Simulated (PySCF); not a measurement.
# C6H18Si4: results and run times by method

C6H18Si4 (SMILES CC#C[SiH2][SiH](CCC)[SiH2][SiH3]) has 28 atoms, and is taken here as neutral and with spin multiplicity 1. An NMR calculation at the PBE0/pcSseg-1 level (288 basis functions) took 3.2 min in PySCF, on 1 thread of an Arm Neoverse N1. Every run below took under five minutes.

Neighbour distances include: Si–Si 2.34 to 2.35 Å, Si–C 1.83 to 1.90 Å, C–C 1.22 to 1.53 Å, Si–H 1.49 to 1.50 Å. NMR calculations, run with PySCF 2.14.0 (with in-house routines). Settings: pcSseg-1 (288 functions); density fitting. Each run used 1 thread of an Arm Neoverse N1.

| Method | Mean C shielding (ppm) | Mean H shielding (ppm) | HOMO–LUMO gap (eV) | Wall time | Notes |
| --- | --- | --- | --- | --- | --- |
| PBE | 135.8 | 28.72 | 5.09 | 3.1 min |  |
| PBE0 | 140.4 | 28.87 | 6.97 | 3.2 min | also field gradients |

No ratio is drawn from the two times, since the runs differ in settings.

Each time is the wall time of a single run on a shared host, where other jobs can slow it. Results belong to these settings; their convergence is not shown here.
